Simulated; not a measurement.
# CH6AlGaGe: results and run times by method

CH6AlGaGe has 10 atoms, and is taken here as neutral and with spin multiplicity 1. A run at the r²SCAN-D4/def2-SVP level (126 basis functions) took 2.6 s, on 2 threads of an Arm Neoverse V2. Every run below took under ten seconds.

Neighbour distances include: Al–Ge 2.52 Å, Ga–Al 3.02 Å, Ge–C 1.91 Å, Ga–C 2.30 Å. Single points, run with an electronic-structure code. Hardware for each run: 2 threads of an Arm Neoverse V2.

| Method | Basis | Energy (hartree) | Wall time | Notes |
| --- | --- | --- | --- | --- |
| r²SCAN-D4 | def2-SVP (126 functions) | −4285.25828 | 2.6 s | no search from other starts |
| HF | STO-3G (56 functions) | −4232.37313 | 1.9 s |  |

No cost ratio is given, since the runs differ in settings.

The r²SCAN-D4/def2-SVP run was launched with `dft run input.yaml --threads 2 --pin off --max-ram 4350MiB --events-out events.jsonl --progress --plain --runs-dir runs`.

Times are wall-clock times, each measured once on a host shared with other jobs, which makes it rough. The times of the program are those of a development build of December 2026. Unless noted, its times include a search for a lower state from other starts. The results hold for the settings shown, and need not be converged.
